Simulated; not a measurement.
# What PBE and HSE06 cost for Hf7HO16

The system is a supercell of composition Hf7HO16 with a charge of −3 per cell. A run at the HSE06 level (24 atoms, 1×1×1 shifted k mesh) finished in 26 s, on 8 threads of an Arm Neoverse V2, building on an earlier run. Every run below took under a minute.

Cell: 24 atoms, edges of 7.471, 6.784 and 7.336 Å, angles of 63.8°, 65.7° and 61.7°, 11.83 Å³ per atom. Single points with forces, run with an electronic-structure code. Settings: a 1×1×1 shifted k mesh; no spin polarisation. Each run used 8 threads of an Arm Neoverse V2.
- PBE (plane waves to 550 eV with PAW (an earlier set)): 3.5 s; gap 4.59 eV, largest force 0.027 eV/Å
- r²SCAN (plane waves to 500 eV with PAW (an earlier set)): 4.4 s; gap 5.07 eV, largest force 0.434 eV/Å
- HSE06 (plane waves to 420 eV with PAW (an earlier set); started from an earlier run; also populations and analysis of states): 26 s; gap 6.26 eV, largest force 0.563 eV/Å

No ratio to PBE is drawn for r²SCAN or HSE06, since the runs differ in settings.

The HSE06 run was launched with `dft run input.yaml --threads 8 --pin off --max-ram 18841MiB --backend cpu --events-out ev --progress --plain --runs-dir out`.

Times are wall-clock times, each measured once on a host shared with other jobs, which makes it rough. The times of the program are those of a development build of December 2026. Gaps lie between the cell's highest filled and lowest empty level on the k mesh. The 1×1×1 mesh is coarse, and a denser one would cost more. The results hold for the settings shown, and need not be converged.
